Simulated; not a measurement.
# The cost of calculations on B7H6F

B7H6F has 14 atoms, and is taken here with a charge of −2 and with spin multiplicity 1. A run at the RPA@PBE/def2-TZVPD level (353 basis functions) needed 14 s, on 4 threads of an AMD EPYC 7B13 (Zen 3), building on an earlier run. Every run below took under a minute.

Neighbour distances: B–F 1.44 Å, B–B 1.65 to 1.84 Å, B–H 1.22 Å. Single points, computed with an electronic-structure code. Settings: no search from other starts. Hardware for each run: 4 threads of an AMD EPYC 7B13 (Zen 3).

| Method | Basis | Energy (hartree) | Correlation energy (hartree) | HOMO–LUMO gap (eV) | Wall time | Notes |
| --- | --- | --- | --- | --- | --- | --- |
| PBE-D4 | def2-TZVPD (353 functions) | −277.20796 | – | 2.05 | 5.5 s | started from an earlier run; also forces |
| r²SCAN-D4 | def2-TZVPD (353 functions) | −277.42335 | – | 2.71 | 7.0 s | started from an earlier run |
| HF | STO-3G (46 functions) | −271.87609 | – | 18.33 | 0.20 s |  |
| LC-ωPBE | def2-TZVPD (353 functions) | −277.38178 | – | 6.80 | 6.5 s | started from an earlier run |
| PBE0-D4 | def2-TZVPD (353 functions) | −277.25291 | – | 3.49 | 7.0 s | started from an earlier run |
| ωB97M-V | def2-TZVPD (353 functions) | −277.45236 | – | 5.93 | 18 s | started from an earlier run |
| PBE-QIDH | def2-TZVPD (353 functions) | −277.19132 | – | – | 15 s | 8 frozen orbitals; started from an earlier run |
| MP2 | def2-TZVPD (353 functions) | −276.83257 | −1.07318 | – | 11 s | 8 frozen orbitals; started from an earlier run |
| RPA@PBE | def2-TZVPD (353 functions) | −277.41728 | −1.71879 | – | 14 s | 8 frozen orbitals; started from an earlier run |

No ratio to PBE-D4/def2-TZVPD is drawn for the higher levels, since the runs differ in settings. The highest filled level lies above zero in at least one run, where the extra charge is then held only by the finite basis.

The RPA@PBE/def2-TZVPD run was launched with `dft run in.yaml --threads 4 --pin off --events-out ev --progress --plain --max-ram 4787MiB`.

Times are wall-clock times, each measured once on a shared host, where other jobs can slow it. The program was a development build of December 2026, and later builds may differ in speed. Results belong to these settings; their convergence is not shown here.
